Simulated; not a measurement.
What PBE and CCSD(T) cost for C2H2ClGa

C2H2ClGa (SMILES C#[C][GaH][Cl]) has 6 atoms, and is taken here as neutral and with spin multiplicity 1. A run at the CCSD(T)/cc-pVDZ level (83 basis functions) needed 5.7 s, on 1 thread of an AMD EPYC 9R45 (Zen 5). Every run below took under ten seconds.

Neighbour distances include: Ga–Cl 2.14 Å, Ga–C 1.90 Å, C–C 1.21 Å, Ga–H 1.55 Å. Single points, run with an electronic-structure code. Settings: cc-pVDZ (83 functions). Hardware for each run: 1 thread of an AMD EPYC 9R45 (Zen 5).

Method     Energy (hartree)  Correlation energy (hartree)  HOMO–LUMO gap (eV)  Wall time  Notes
PBE        −2461.83678       –                             4.43                2.3 s
SVWN5      −2457.19335       –                             4.34                1.7 s
r²SCAN     −2462.33454       –                             4.92                4.5 s
HF         −2459.62439       –                             12.13               1.3 s
B3LYP      −2462.49033       –                             5.94                2.8 s
CAM-B3LYP  −2462.50925       –                             8.73                3.3 s
PBE0       −2461.92397       –                             6.46                2.9 s
B2PLYP     −2461.79080       –                             –                   4.2 s      16 frozen orbitals
MP2        −2460.08398       −0.45959                      –                   1.6 s      16 frozen orbitals
RPA@PBE    −2460.33213       −0.75177                      –                   3.6 s      16 frozen orbitals
CCSD(T)    −2460.13446       −0.51006                      –                   5.7 s      16 frozen orbitals

With matching settings and hardware, B2PLYP took about 1.9 times as long as PBE, MP2 about 0.68 times and RPA@PBE about 1.6 times. A ratio under one can come from fewer iterations or a quieter host. No ratio to PBE is drawn for r²SCAN or CCSD(T), since the runs differ in settings. MP2 gives 90 % of the correlation energy of CCSD(T).

The CCSD(T) run was launched with:
    dft run molecule.yaml --threads 1 --pin off --max-ram 2610MiB --events-out events.jsonl --progress --plain --runs-dir runs

Each time is the wall time of a single run on a shared host, where other jobs can slow it. The times of the program are those of a development build of December 2026. Unless noted, its times include a search for a lower state from other starts. The results hold for the settings shown, and need not be converged.
